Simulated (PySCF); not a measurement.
# H2S2: results and run times by method

H2S2 has 4 atoms, and is taken here as neutral and with spin multiplicity 1. A run at the CCSD(T)/ma-def2-TZVP level (94 basis functions) finished in 13 s in PySCF, on 1 thread of an Intel Xeon Platinum 8259CL (Cascade Lake). Every run below took under a minute.

Neighbour distances: S–H 1.35 Å. No bond of normal length joins HS and HS, which come within 2.84 Å. Single points, computed with PySCF 2.14.0 (with in-house routines). Settings: ma-def2-TZVP (94 functions). Each one ran with 1 thread of an Intel Xeon Platinum 8259CL (Cascade Lake).

| Method | Energy (hartree) | Correlation energy (hartree) | HOMO–LUMO gap (eV) | Dipole (D) | Wall time | Notes |
| --- | --- | --- | --- | --- | --- | --- |
| HF | −796.16553 | – | 9.33 | 1.23 | 0.43 s | density fitting |
| PBE0-D3(BJ) | −797.26127 | – | 3.03 | 1.16 | 1.2 s | density fitting |
| MP2 | −796.52412 | −0.35855 | – | – | 1.6 s | 10 frozen orbitals |
| CCSD(T) | −796.59140 | −0.42583 | – | – | 13 s | 10 frozen orbitals |

No ratio to HF is drawn for PBE0-D3(BJ), MP2 or CCSD(T), because of different settings or a very short run. MP2 gives 84 % of the correlation energy of CCSD(T).

Each time is the wall time of a single run on a shared host, where other jobs can slow it. The results hold for the settings shown, and need not be converged.
